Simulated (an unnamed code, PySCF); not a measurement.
# The cost of calculations on C5H8BrF

C5H8BrF (SMILES CC(=CCBr)CF) has 15 atoms, and is taken here as neutral and with spin multiplicity 1.

Neighbour distances: C–Br 1.99 Å, C–F 1.37 Å, C–C 1.33 to 1.50 Å, C–H 1.08 to 1.10 Å. Single points, computed with the unnamed code. Hardware for each run: 4 threads of an Arm Neoverse V2.
- r²SCAN-D4 (def2-SVP, 156 functions; no search from other starts): 2.2 s; energy −2868.61804 hartree
- HF (STO-3G, 56 functions): 0.22 s; energy −2834.35575 hartree

No cost ratio is given, since the runs differ in settings.

Another geometry was used too. Neighbour distances: C–Br 1.99 Å, C–F 1.38 Å, C–C 1.33 to 1.51 Å, C–H 1.08 to 1.10 Å. NMR calculation with field gradients, run with PySCF 2.14.0 (with in-house routines). Settings: pcSseg-1 (183 functions); density fitting; PBE0. Result: mean C shielding 98.7 ppm, mean H shielding 27.76 ppm, HOMO–LUMO gap 6.30 eV.

The r²SCAN-D4/def2-SVP run was launched with `dft run input.yaml --threads 4 --pin off --max-ram 7830MiB --events-out events.jsonl --progress --plain --runs-dir runs`.

Times are wall-clock times, each measured once on a shared host, where other jobs can slow it. The times of the unnamed code are those of a development build of December 2026. Unless noted, its times include a search for a lower state from other starts. Results belong to these settings; their convergence is not shown here.
